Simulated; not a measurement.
# What PBE and r²SCAN cost for Tl

The system is a periodic cell of composition Tl. A run at the r²SCAN level (1 atom, 20×20×20 k mesh) took 1.7 min, on 1 thread of an Intel Xeon at 2.5 GHz (Skylake/Cascade Lake).

Cell: 1 atom, edges of 3.443 Å, angles of 109.8°, 109.8° and 108.8°, 31.42 Å³ per atom. Single points with forces, stress, bands on a path, DOS, Bader charges, populations and fields on a grid, run with an electronic-structure code. Settings: a 20×20×20 k mesh; no spin polarisation. Each one ran with 1 thread of an Intel Xeon at 2.5 GHz (Skylake/Cascade Lake).

| Method | Basis | Gap (eV) | Pressure (GPa) | Wall time |
| --- | --- | --- | --- | --- |
| PBE | PAW, 420 eV | none | 0.0 | 69 s |
| r²SCAN | PAW, 500 eV | none | −1.2 | 1.7 min |

No cost ratio is given, since the runs differ in settings.

Starting cell: 1 atom, space group I4/mmm, edges of 2.625 Å, angles of 108°, 108° and 112.4°, 13.89 Å³ per atom. Relaxation of cell and atoms, run with an electronic-structure code. Settings: plane waves to 500 eV with PAW; a 10×10×10 k mesh; no spin polarisation. r²SCAN took 33 s on 1 thread of an Arm Neoverse V2. Result: relaxed volume 29.88 Å³/atom, no gap.

The r²SCAN (single point) run was launched with `dft run input.yaml --threads 1 --pin off --max-ram 2560MiB --backend cpu --events-out ev --progress --plain --runs-dir out`.

Each time is the wall time of a single run on a shared host, where other jobs can slow it. The program was a development build of December 2026, and later builds may differ in speed. The results hold for the settings shown, and need not be converged.
